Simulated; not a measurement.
What PBE and CCSD(T) cost for LiBF3

LiBF3 (SMILES FB(F)F.[Li+]) has 5 atoms, and is taken here with a charge of +1 and with spin multiplicity 1. A run at the CCSD(T)/def2-TZVPPD level (179 basis functions) took 40 s, on 2 threads of an Intel Xeon Platinum 8259CL (Cascade Lake). Every run below took under a minute.

Neighbour distances: B–F 1.29 to 1.37 Å. No bond of normal length joins Li and BF3, which come within 3.64 Å. Single points, computed with an electronic-structure code. Settings: def2-TZVPPD (179 functions). Hardware for each run: 2 threads of an Intel Xeon Platinum 8259CL (Cascade Lake).

Method     Energy (hartree)  Correlation energy (hartree)  HOMO–LUMO gap (eV)  Wall time  Notes
PBE-D4     −331.64855        –                             –                   1.6 s
r²SCAN-D4  −331.85889        –                             –                   2.6 s
B3LYP-D4   −332.00805        –                             –                   2.5 s
PBE0-D4    −331.65802        –                             9.04                2.3 s
ωB97M-V    −331.91497        –                             –                   6.5 s
CCSD(T)    −331.48238        −0.89860                      –                   40 s       4 frozen orbitals

With matching settings and hardware, r²SCAN-D4 took about 1.7 times as long as PBE-D4, ωB97M-V about 4.2 times and CCSD(T) about 25 times.

The CCSD(T) run was launched with:
    dft run in.yaml --threads 2 --pin off --events-out ev --progress --plain --max-ram 5222MiB

Times are wall-clock times, each measured once on a shared host, where other jobs can slow it. The program was a development build of December 2026, and later builds may differ in speed. Unless noted, its times include a search for a lower state from other starts. Results belong to these settings; their convergence is not shown here.
